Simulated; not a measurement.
SiAsH at 11 levels of theory: results, times and hardware

SiAsH has 3 atoms, and is taken here as neutral and with spin multiplicity 5, which need not be its ground state. A run at the CCSDT(Q)/cc-pVDZ level (50 basis functions) needed 16 s, on 1 thread of an Intel Xeon Platinum 8259CL (Cascade Lake). Every run below took under a minute.

Neighbour distances: Si–As 2.38 Å, As–H 1.53 Å. Single points, run with an electronic-structure code.

Method         Basis                       Energy (hartree)  Correlation energy (hartree)  Dipole (D)  Wall time  Hardware                                             Notes
PBE            cc-pVDZ (50 functions)      −2525.29324       –                             –           1.7 s      1 thread, Intel Xeon Platinum 8259CL (Cascade Lake)  unrestricted
r²SCAN         cc-pVDZ (50 functions)      −2525.74377       –                             1.28        4.4 s      1 thread, Intel Xeon Platinum 8259CL (Cascade Lake)  unrestricted; also forces
HF             cc-pVDZ (50 functions)      −2523.58006       –                             –           1.3 s      1 thread, Intel Xeon Platinum 8259CL (Cascade Lake)  unrestricted
B3LYP          cc-pVDZ (50 functions)      −2525.83363       –                             –           2.2 s      1 thread, Intel Xeon Platinum 8259CL (Cascade Lake)  unrestricted
BHLYP          cc-pVDZ (50 functions)      −2525.76133       –                             –           2.4 s      1 thread, Intel Xeon Platinum 8259CL (Cascade Lake)  unrestricted
HSE06          cc-pVDZ (50 functions)      −2525.38327       –                             –           2.8 s      1 thread, Intel Xeon Platinum 8259CL (Cascade Lake)  unrestricted
B2PLYP         cc-pVDZ (50 functions)      −2525.22800       –                             –           2.7 s      1 thread, Intel Xeon Platinum 8259CL (Cascade Lake)  19 frozen orbitals; unrestricted
RPA@PBE        cc-pVDZ (50 functions)      −2523.83288       −0.27653                      –           2.1 s      1 thread, Intel Xeon Platinum 8259CL (Cascade Lake)  19 frozen orbitals; unrestricted
MRCISD+Q(6,8)  6-31G (44 functions)        −2543.56919       –                             –           9.0 s      1 thread, Intel Xeon Platinum 8259CL (Cascade Lake)  frozen core; restricted open-shell; scalar-relativistic
CCSD(T)        cc-pVDZ (50 functions)      −2523.75117       −0.17111                      –           6.0 s      1 thread, Intel Xeon Platinum 8259CL (Cascade Lake)  19 frozen orbitals; unrestricted; also forces
CCSD(T)        def2-TZVPP (104 functions)  −2523.82678       −0.21999                      –           16 s       1 × NVIDIA H100 + 2 threads, AMD EPYC 7R13 (Zen 3)   19 frozen orbitals; restricted open-shell
CCSDT(Q)       cc-pVDZ (50 functions)      −2523.75263       −0.17257                      –           16 s       1 thread, Intel Xeon Platinum 8259CL (Cascade Lake)  19 frozen orbitals; unrestricted

No ratio to PBE/cc-pVDZ is drawn for the higher levels, because of different hardware or settings or searches for a lower state. CCSDT(Q)/cc-pVDZ lies 1.46 millihartree below CCSD(T)/cc-pVDZ. A busy host probably lengthened the run of CCSD(T)/def2-TZVPP.

The CCSDT(Q)/cc-pVDZ run was launched with:
    dft run in.yaml --threads 1 --pin off --events-out ev --progress --plain --max-ram 2393MiB

Times are wall-clock times, each measured once on a shared host, where other jobs can slow it. Other jobs may have used the GPU too. The program was a development build of December 2026, and later builds may differ in speed. Unless noted, its times include a search for a lower state from other starts. Results belong to these settings; their convergence is not shown here.
